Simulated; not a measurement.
# How long does CCSD(T) take for MoS2O2?

MoS2O2 has 5 atoms, and is taken here with a charge of −2 and with spin multiplicity 1. A run at the CCSD(T)/def2-SVPD level (134 basis functions) finished in 21 s, on 4 threads of an Arm Neoverse V2, building on an earlier run. Every run below took under a minute.

Neighbour distances: Mo–S 2.28 Å, Mo–O 1.75 Å. Single points, run with an electronic-structure code. Settings: no search from other starts. Each one ran with 4 threads of an Arm Neoverse V2.

| Method | Basis | Energy (hartree) | Correlation energy (hartree) | HOMO–LUMO gap (eV) | Wall time | Notes |
| --- | --- | --- | --- | --- | --- | --- |
| LDA | def2-TZVPD (212 functions) | −1011.48114 | – | 2.51 | 1.1 s | core potential; started from an earlier run |
| BLYP-D4 | def2-TZVPD (212 functions) | −1015.36299 | – | 2.26 | 2.1 s | core potential; started from an earlier run |
| r²SCAN-D4 | def2-TZVPD (212 functions) | −1015.28211 | – | 2.94 | 4.6 s | core potential; started from an earlier run |
| HF | STO-3G (55 functions) | −4869.69557 | – | 10.73 | 0.30 s |  |
| HSE06-D4 | def2-TZVPD (212 functions) | −1014.87346 | – | 3.07 | 2.9 s | core potential; started from an earlier run |
| PBE0-D4 | def2-TZVPD (212 functions) | −1014.89450 | – | 3.71 | 2.8 s | core potential; started from an earlier run |
| r²SCANh-D4 | def2-TZVPD (212 functions) | −1015.23042 | – | 3.44 | 5.5 s | core potential; started from an earlier run |
| B2PLYP | def2-TZVPD (212 functions) | −1014.91542 | – | – | 4.9 s | 12 frozen orbitals; core potential; started from an earlier run |
| MP2 | def2-TZVPD (212 functions) | −1013.88895 | −1.41987 | – | 2.9 s | 12 frozen orbitals; core potential; started from an earlier run |
| RPA@PBE | def2-TZVPD (212 functions) | −1014.36166 | −1.98389 | – | 4.6 s | 12 frozen orbitals; core potential; started from an earlier run |
| CCSD(T) | def2-SVPD (134 functions) | −1013.19035 | −1.18566 | – | 21 s | 12 frozen orbitals; core potential; started from an earlier run |

No ratio to LDA/def2-TZVPD is drawn for the higher levels, because of different settings or a start from an earlier run. The highest filled level lies above zero in at least one run, where the extra charge is then held only by the finite basis.

The CCSD(T)/def2-SVPD run was launched with `dft run in.yaml --threads 4 --pin off --events-out ev --progress --plain --max-ram 3916MiB`.

Times are wall-clock times, each measured once on a host shared with other jobs, which makes it rough. The times of the program are those of a development build of December 2026. Results belong to these settings; their convergence is not shown here.
